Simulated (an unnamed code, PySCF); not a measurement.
What r²SCAN and CCSD(T) cost for C4H10Se

C4H10Se (SMILES CCC(C)[SeH]) has 15 atoms, and is taken here as neutral and with spin multiplicity 1. A run at the CCSD(T)/def2-SVP level (138 basis functions) finished in 17 s in the unnamed code, on 4 threads of an Arm Neoverse V2.

Neighbour distances: C–Se 2.00 Å, C–C 1.53 Å, Se–H 1.49 Å, C–H 1.11 Å. Single points, run with the unnamed code. Each run used 4 threads of an Arm Neoverse V2.

Method   Basis                       Energy (hartree)  Correlation energy (hartree)  Wall time  Notes
MP2      def2-TZVPP (312 functions)  −2558.18235       −0.99105                      5.4 s      13 frozen orbitals
CCSD(T)  def2-SVP (138 functions)    −2557.63748       −0.91239                      17 s       13 frozen orbitals

No ratio is drawn from the two times, since the runs differ in settings.

Another geometry was used too. Neighbour distances: C–Se 2.01 Å, C–C 1.52 Å, Se–H 1.44 Å, C–H 1.09 Å. TDDFT calculation with polarisability, run with PySCF 2.14.0 (with in-house routines). Settings: def2-SVPD (201 functions); density fitting; PBE0 (6 singlets and 2 triplets). Result: lowest singlet excitation 4.84 eV, HOMO–LUMO gap 6.43 eV.

Another geometry was used too. Neighbour distances: C–Se 2.00 Å, C–C 1.52 Å, Se–H 1.45 Å, C–H 1.09 to 1.10 Å. Single point, run with the unnamed code. Settings: def2-SVP (138 functions); no search from other starts. r²SCAN-D4 took 1.4 s on 4 threads of an Arm Neoverse V2. Result: energy −2559.48430 hartree.

The CCSD(T)/def2-SVP run was launched with:
    dft run input.yaml --threads 4 --pin off --max-ram 7830MiB --events-out events.jsonl --progress --plain --runs-dir runs

Each time is the wall time of a single run on a host shared with other jobs, which makes it rough. The times of the unnamed code are those of a development build of December 2026. Unless noted, its times include a search for a lower state from other starts. Results belong to these settings; their convergence is not shown here.
